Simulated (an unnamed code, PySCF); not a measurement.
# What PBE and CCSD(T) cost for C2H4Li

C2H4Li has 7 atoms, and is taken here with a charge of +1 and with spin multiplicity 1. A run at the CCSD(T)/def2-TZVPPD level (164 basis functions) finished in 13 s in the unnamed code, on 2 threads of an Arm Neoverse V1. Every run below took under a minute.

Neighbour distances: C–C 1.34 Å, Li–C 2.35 Å, C–H 1.09 Å. Single points, computed with the unnamed code. Each one ran with 2 threads of an Arm Neoverse V1.

| Method | Basis | Energy (hartree) | Correlation energy (hartree) | HOMO–LUMO gap (eV) | Wall time | Notes |
| --- | --- | --- | --- | --- | --- | --- |
| PBE-D4 | def2-TZVPPD (164 functions) | −85.79631 | – | – | 1.8 s |  |
| revPBE-D4 | def2-TZVPPD (164 functions) | −85.91794 | – | – | 1.3 s |  |
| B97M-V | def2-TZVPPD (164 functions) | −85.96027 | – | – | 6.0 s |  |
| r²SCAN-D4 | def2-TZVPPD (164 functions) | −85.87758 | – | – | 2.5 s |  |
| B3LYP-D4 | def2-TZVPPD (164 functions) | −85.95007 | – | – | 1.8 s |  |
| HSE06-D4 | def2-TZVPPD (164 functions) | −85.80790 | – | – | 1.9 s |  |
| PBE0-D4 | def2-TZVPPD (164 functions) | −85.81392 | – | 7.83 | 1.7 s |  |
| B2PLYP | def2-TZVPPD (164 functions) | −85.85346 | – | – | 3.1 s | 2 frozen orbitals |
| MP2 | def2-QZVPPD (293 functions) | −85.72560 | −0.38467 | – | 8.0 s | 2 frozen orbitals |
| CCSD(T) | def2-TZVPPD (164 functions) | −85.74503 | −0.40798 | – | 13 s | 2 frozen orbitals |

With matching settings and hardware, PBE0-D4/def2-TZVPPD took about as long as PBE-D4/def2-TZVPPD, B2PLYP/def2-TZVPPD about 1.7 times as long and CCSD(T)/def2-TZVPPD about 7.1 times as long. No ratio to PBE-D4/def2-TZVPPD is drawn for MP2/def2-QZVPPD, since the runs differ in settings.

Another geometry was used too. Neighbour distances: C–C 1.34 Å, Li–C 2.38 Å, C–H 1.10 Å. Single points, computed with PySCF 2.14.0 (with in-house routines). Settings: def2-TZVP (100 functions); density fitting. Each run used 1 thread of an AMD EPYC 7R43 (Zen 3).

| Method | Energy (hartree) | HOMO–LUMO gap (eV) |
| --- | --- | --- |
| OPBE | −85.89265 | 5.73 |
| TPSS-D3(BJ) | −85.95770 | 5.84 |
| HF | −85.33378 | 12.21 |
| PBE0-D3(BJ) | −85.81256 | 7.75 |

No ratio to OPBE is drawn for TPSS-D3(BJ) or PBE0-D3(BJ), because of different settings or a very short run.

The CCSD(T)/def2-TZVPPD run was launched with `dft run in.yaml --threads 2 --pin off --events-out ev --progress --plain --max-ram 5222MiB`.

Each time is the wall time of a single run on a shared host, where other jobs can slow it. The unnamed code was a development build of December 2026, and later builds may differ in speed. Unless noted, its times include a search for a lower state from other starts. The results hold for the settings shown, and need not be converged.
